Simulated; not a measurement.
# How long does r²SCAN take for CdIn2O4?

The system is a periodic cell of composition CdIn2O4. A run at the r²SCAN level (7 atoms, 12×8×8 k mesh) needed 6.6 min, on 1 thread of an AMD EPYC 9R45 (Zen 5).

Cell: 7 atoms, space group P1, edges of 3.342, 5.743 and 5.897 Å, angles of 61°, 76.6° and 86.9°, 13.73 Å³ per atom. Single points, computed with an electronic-structure code. Settings: a 12×8×8 k mesh; no spin polarisation. Each run used 1 thread of an AMD EPYC 9R45 (Zen 5).

| Method | Basis | Gap (eV) | Pressure (GPa) | Largest force (eV/Å) | Wall time | Notes |
| --- | --- | --- | --- | --- | --- | --- |
| PBE | PAW, 420 eV | 0.34 | – | – | 44 s | started from an earlier run; also analysis of states |
| r²SCAN | PAW, 500 eV | 0.76 | −5.7 | 0.132 | 6.6 min | also forces, stress, bands on a path, DOS, Bader charges, populations and fields on a grid |

No ratio is drawn from the two times, since the runs differ in settings.

The r²SCAN run was launched with `dft run input.yaml --threads 1 --pin off --max-ram 2560MiB --backend cpu --events-out ev --progress --plain --runs-dir out`.

Each time is the wall time of a single run on a host shared with other jobs, which makes it rough. The times of the program are those of a development build of December 2026. Gaps are read on the k mesh, which can miss the band edges. The results hold for the settings shown, and need not be converged.
